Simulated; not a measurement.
# What r²SCAN and CCSD(T) cost for InSiH3OCl

InSiH3OCl (SMILES Cl[SiH2][OH+][In]) has 7 atoms, and is taken here with a charge of +1 and with spin multiplicity 1. A run at the CCSD(T)/def2-SVP level (91 basis functions) needed 9.9 s, on 1 thread of an Arm Neoverse V2. Every run below took under a minute.

Neighbour distances include: In–O 2.52 Å, Si–Cl 2.09 Å, Si–O 1.70 Å, Si–H 1.48 Å. Single points, run with an electronic-structure code. Settings: core potential. Hardware for each run: 1 thread of an Arm Neoverse V2.

| Method | Basis | Energy (hartree) | Correlation energy (hartree) | HOMO–LUMO gap (eV) | Wall time | Notes |
| --- | --- | --- | --- | --- | --- | --- |
| PBE0 | def2-TZVPD (212 functions) | −1016.45872 | – | 6.76 | 19 s | also forces |
| MP2 | def2-TZVPP (207 functions) | −1015.05334 | −0.80870 | – | 10 s | 15 frozen orbitals |
| CCSD(T) | def2-SVP (91 functions) | −1014.40925 | −0.52752 | – | 9.9 s | 15 frozen orbitals |

No ratio to PBE0/def2-TZVPD is drawn for MP2/def2-TZVPP or CCSD(T)/def2-SVP, since the runs differ in settings.

Another geometry was used too. Neighbour distances include: In–O 2.45 Å, Si–Cl 1.98 Å, Si–O 1.72 Å, Si–H 1.46 Å. Single point, computed with an electronic-structure code. Settings: def2-SVP (91 functions); no search from other starts; core potential. r²SCAN-D4 took 3.9 s on 1 thread of an Arm Neoverse V2. Result: energy −1016.41825 hartree, HOMO–LUMO gap 4.86 eV.

The CCSD(T)/def2-SVP run was launched with `dft run input.yaml --threads 1 --pin off --max-ram 2610MiB --events-out events.jsonl --progress --plain --runs-dir runs`.

Each time is the wall time of a single run on a shared host, where other jobs can slow it. The times of the program are those of a development build of December 2026. Unless noted, its times include a search for a lower state from other starts. Results belong to these settings; their convergence is not shown here.
